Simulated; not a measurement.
The cost of calculations on Zn48BiO47

The system is a supercell of composition Zn48BiO47 with a charge of +1 per cell. A run at the HSE06 level (96 atoms, 1×1×1 shifted k mesh) needed 77 s, on one NVIDIA GB200 GPU and 8 threads of an Arm Neoverse V2. Every run below took under five minutes.

Cell: 96 atoms, edges of 9.690, 11.189 and 10.429 Å, angles of 90°, 11.78 Å³ per atom. Single point with forces, populations and analysis of states, computed with an electronic-structure code. Settings: plane waves to 420 eV with PAW; a 1×1×1 shifted k mesh; spin-polarised; symmetry off. HSE06 took 77 s on one NVIDIA GB200 GPU and 8 threads of an Arm Neoverse V2. Result: gap 1.13 eV, largest force 0.144 eV/Å, net moment 2.00 μB.

Starting cell: 96 atoms, edges of 9.690, 11.189 and 10.429 Å, angles of 90°, 11.78 Å³ per atom. Its atoms' positions may differ from those above. Relaxation of the atoms, run with an electronic-structure code. Further output: populations. Settings: plane waves to 420 eV with PAW; a 1×1×1 shifted k mesh; spin-polarised; symmetry off. PBEsol took 11 s on one NVIDIA GB200 GPU and 8 threads of an Arm Neoverse V2. Result: gap 0.35 eV, net moment 2.00 μB.

The HSE06 run was launched with:
    dft run in.yaml --threads 8 --pin off --max-ram 118750MiB --runs-dir r --events-out ev --progress --plain --backend cuda --devices 0, --max-vram 170GiB

Times are wall-clock times, each measured once on a shared host, where other jobs can slow it. Other jobs may have used the GPU too. The program was a development build of December 2026, and later builds may differ in speed. With spin, its times can include a search for a lower state. Gaps lie between the cell's highest filled and lowest empty level on the k mesh. Results belong to these settings; their convergence is not shown here.
